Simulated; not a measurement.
# How long does CCSD(T) take for SiNH7SO?

SiNH7SO has 11 atoms, and is taken here as neutral and with spin multiplicity 1. A run at the CCSD(T)/def2-TZVPP level (244 basis functions) needed 62 s, on 4 threads of an Intel Xeon Platinum 8259CL (Cascade Lake). Every run below took under five minutes.

Neighbour distances include: Si–O 1.66 Å, Si–N 1.70 Å, S–H 1.34 to 1.35 Å, Si–H 1.48 to 1.49 Å. No bond of normal length joins SiNH5O and H2S, which come within 2.14 Å. The geometry need not be a minimum. Single points, run with an electronic-structure code. Hardware for each run: 4 threads of an Intel Xeon Platinum 8259CL (Cascade Lake).

| Method | Basis | Energy (hartree) | Correlation energy (hartree) | HOMO–LUMO gap (eV) | Wall time | Notes |
| --- | --- | --- | --- | --- | --- | --- |
| BLYP-D4 | def2-TZVPP (244 functions) | −821.99915 | – | – | 1.6 s |  |
| PBE-D4 | def2-TZVPP (244 functions) | −821.55491 | – | – | 1.6 s |  |
| B97M-V | def2-TZVPP (244 functions) | −821.82081 | – | – | 5.5 s |  |
| r²SCAN-D4 | def2-TZVPP (244 functions) | −821.90726 | – | – | 2.8 s |  |
| HF | STO-3G (35 functions) | −810.42299 | – | – | 0.15 s |  |
| B3LYP-D4 | def2-TZVPP (244 functions) | −822.09052 | – | – | 2.1 s |  |
| PBE0-D4 | def2-TZVPP (244 functions) | −821.62412 | – | 7.33 | 2.4 s |  |
| ωB97M-V | def2-TZVPP (244 functions) | −821.92941 | – | – | 6.0 s |  |
| B2PLYP | def2-TZVPP (244 functions) | −821.68970 | – | – | 4.1 s | 12 frozen orbitals |
| MP2 | def2-QZVPP (464 functions) | −820.89093 | −0.84254 | – | 15 s | 12 frozen orbitals |
| RPA@PBE | def2-TZVPP (244 functions) | −821.27304 | −1.30422 | – | 3.7 s | 12 frozen orbitals |
| CCSD(T) | def2-TZVPP (244 functions) | −820.87935 | −0.85894 | – | 62 s | 12 frozen orbitals |

With matching settings and hardware, B2PLYP/def2-TZVPP took about 2.7 times as long as PBE-D4/def2-TZVPP, RPA@PBE/def2-TZVPP about 2.4 times and CCSD(T)/def2-TZVPP about 40 times. No ratio to PBE-D4/def2-TZVPP is drawn for MP2/def2-QZVPP, since the runs differ in settings.

The CCSD(T)/def2-TZVPP run was launched with `dft run in.yaml --threads 4 --pin off --events-out ev --progress --plain --max-ram 9574MiB`.

Each time is the wall time of a single run on a shared host, where other jobs can slow it. The program was a development build of December 2026, and later builds may differ in speed. Unless noted, its times include a search for a lower state from other starts. Results belong to these settings; their convergence is not shown here.
